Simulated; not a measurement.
TlCl: results and run times by method

The system is a crystal of composition TlCl. A run at the G₀W₀@PBE level (4 atoms, 4×4×4 k mesh) needed 2.3 min, on one NVIDIA H100 GPU and 2 threads of an AMD EPYC 7R13 (Zen 3). Every run below took under five minutes.

Cell: 4 atoms, space group Cmcm, edges of 6.287, 6.287 and 4.791 Å, angles of 90°, 90° and 141.7°, 29.38 Å³ per atom. Single points, computed with an electronic-structure code. Settings: no spin polarisation.

Method      Basis        k mesh  Gap (eV)  Pressure (GPa)  Largest force (eV/Å)  Wall time  Hardware                                            Notes
PBE         PAW, 420 eV  6×6×6   2.55      2.0             0.034                 4.8 s      2 threads, AMD EPYC 7R13 (Zen 3)                    also forces, stress and bands on a path
r²SCAN      PAW, 500 eV  6×6×6   2.91      0.9             0.012                 7.7 s      2 threads, AMD EPYC 7R13 (Zen 3)                    also forces, stress and bands on a path
HSE06       PAW, 420 eV  4×4×4   3.25      1.7             0.049                 30 s       1 × NVIDIA H100 + 2 threads, AMD EPYC 7R13 (Zen 3)  also forces, stress and bands on a path
PBE0        PAW, 420 eV  4×4×4   3.91      1.7             0.048                 68 s       1 × NVIDIA H100 + 2 threads, AMD EPYC 7R13 (Zen 3)  also forces, stress and bands on a path
G₀W₀@HSE06  PAW, 420 eV  4×4×4   4.19      –               –                     3.1 min    1 × NVIDIA H100 + 2 threads, AMD EPYC 7R13 (Zen 3)  870 empty bands; screening to 220 eV; contour deformation
G₀W₀@PBE    PAW, 420 eV  4×4×4   3.76      –               –                     2.3 min    1 × NVIDIA H100 + 2 threads, AMD EPYC 7R13 (Zen 3)  870 empty bands; screening to 220 eV; contour deformation
G₀W₀@PBE0   PAW, 420 eV  4×4×4   4.39      –               –                     2.9 min    1 × NVIDIA H100 + 2 threads, AMD EPYC 7R13 (Zen 3)  870 empty bands; screening to 220 eV; contour deformation

No ratio to PBE is drawn for the higher levels, since the runs differ in hardware or settings. The 4.19 eV of G₀W₀@HSE06 is a quasiparticle gap; its starting point has 3.25 eV.

Starting cell: 4 atoms, space group Cmcm, edges of 6.473, 6.473 and 4.717 Å, angles of 90°, 90° and 141.5°, 30.78 Å³ per atom. Relaxations of cell and atoms, computed with an electronic-structure code. Settings: a 6×6×6 k mesh; no spin polarisation.

Method  Basis        Relaxed volume (Å³/atom)  Gap (eV)  Wall time  Hardware
PBE     PAW, 420 eV  33.65                     2.80      76 s       1 thread, Arm Neoverse V1
r²SCAN  PAW, 500 eV  30.79                     3.06      58 s       1 thread, Intel Xeon 6975P-C (Granite Rapids)

No ratio is drawn from the two times, since the runs differ in hardware and settings.

The r²SCAN (relaxation) run was launched with:
    dft run input.yaml --threads 1 --pin off --max-ram 2560MiB --backend cpu --events-out ev --progress --plain --runs-dir out

Each time is the wall time of a single run on a host shared with other jobs, which makes it rough. Other jobs may have used the GPU too. The times of the program are those of a development build of December 2026. Gaps are read on the k mesh, which can miss the band edges. Results belong to these settings; their convergence is not shown here.
